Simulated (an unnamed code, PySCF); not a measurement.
# The cost of calculations on C5H11B

C5H11B (SMILES BC(C)CC=C) has 17 atoms, and is taken here as neutral and with spin multiplicity 1. A run at the CCSD(T)/def2-SVP level (139 basis functions) finished in 52 s in the unnamed code, on 2 threads of an Intel Xeon Platinum 8259CL (Cascade Lake). Every run below took under a minute.

Neighbour distances: C–C 1.34 to 1.55 Å, B–C 1.55 Å, C–H 1.10 to 1.14 Å, B–H 1.22 Å. Single points, computed with the unnamed code. Each one ran with 2 threads of an Intel Xeon Platinum 8259CL (Cascade Lake).
- MP2 (def2-TZVPP, 340 functions; 6 frozen orbitals): 25 s; energy −221.41291 hartree, correlation energy −0.95461 hartree
- CCSD(T) (def2-SVP, 139 functions; 6 frozen orbitals): 52 s; energy −221.11393 hartree, correlation energy −0.89227 hartree

No cost ratio is given, since the runs differ in settings.

Another geometry was used too. Neighbour distances: C–C 1.32 to 1.54 Å, B–C 1.57 Å, C–H 1.08 to 1.10 Å, B–H 1.17 Å. TDDFT calculation with polarisability and fields on a grid, computed with PySCF 2.14.0 (with in-house routines). Settings: def2-SVPD (208 functions); density fitting; PBE0 (6 singlets and 2 triplets). Result: lowest singlet excitation 4.86 eV, HOMO–LUMO gap 5.97 eV.

Neighbour distances: C–C 1.32 to 1.54 Å, B–C 1.57 Å, C–H 1.08 to 1.10 Å, B–H 1.17 Å. Single point, computed with the unnamed code. Settings: def2-SVP (139 functions); no search from other starts. r²SCAN-D4 took 3.3 s on 2 threads of an Intel Xeon Platinum 8259CL (Cascade Lake). Result: energy −221.63496 hartree, HOMO–LUMO gap 4.43 eV.

The CCSD(T)/def2-SVP run was launched with `dft run input.yaml --threads 2 --pin off --max-ram 5220MiB --events-out events.jsonl --progress --plain --runs-dir runs`.

Times are wall-clock times, each measured once on a shared host, where other jobs can slow it. The unnamed code was a development build of December 2026, and later builds may differ in speed. Unless noted, its times include a search for a lower state from other starts. The results hold for the settings shown, and need not be converged.
